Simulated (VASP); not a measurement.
# What RPBE and r²SCAN cost for ZrB3

The system is a crystal of composition ZrB3. A relaxation of cell and atoms at the r²SCAN level (4 atoms, 6×6×6 k mesh) needed 4.3 min in VASP, with 1 MPI rank on an Intel Xeon. Every run below took under five minutes.

Starting cell: 4 atoms, space group Pm-3m, edges of 3.172 Å, angles of 90°, 7.98 Å³ per atom. Relaxations of cell and atoms, run with VASP 6.6.1. Settings: a 6×6×6 k mesh; no spin polarisation. Each run used 1 MPI rank on an Intel Xeon.
- RPBE (plane waves to 500 eV with PAW (B, Zr_sv)): 55 s; relaxed volume 10.23 Å³/atom, no gap
- r²SCAN (plane waves to 550 eV with PAW (B, Zr_sv)): 4.3 min; relaxed volume 10.12 Å³/atom, no gap

No ratio is drawn from the two times, since the runs differ in settings. The time of r²SCAN includes a first relaxation with PBE, which took 54 s.

Each step of the r²SCAN run was launched with `mpirun -np 1 vasp_std > vasp.out`.

Times are wall-clock times, each measured once on a shared host, where other jobs can slow it. Results belong to these settings; their convergence is not shown here.
